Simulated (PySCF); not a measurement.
# CeOCl: results and run times by method

CeOCl has 3 atoms, and is taken here with a charge of −1 and with spin multiplicity 1. A run at the CAM-B3LYP level (63 basis functions) needed 2.1 s in PySCF, on 2 threads of an AMD EPYC 9R14 (Zen 4), building on an earlier run.

Neighbour distances: Ce–Cl 2.91 Å, Ce–O 2.03 Å. Single points with forces, computed with PySCF 2.14.0. Settings: Ce lcecp-0-SVP with ECP48, O def2-SVP, Cl def2-SVP (63 functions); density fitting; 2 f electrons in the core, outside the multiplicity; started from an earlier run. Each one ran with 2 threads of an AMD EPYC 9R14 (Zen 4).
- PBE: 1.9 s; energy −561.74177 hartree, HOMO–LUMO gap 0.96 eV
- CAM-B3LYP: 2.1 s; energy −561.94013 hartree, HOMO–LUMO gap 4.25 eV

No cost ratio is given, because of a start from an earlier run. The highest filled level lies above zero in at least one run, where the extra charge is then held only by the finite basis.

The CAM-B3LYP run was launched with `OMP_NUM_THREADS=2 python run.py`.

Times are wall-clock times, each measured once on a shared host, where other jobs can slow it. The results hold for the settings shown, and need not be converged.
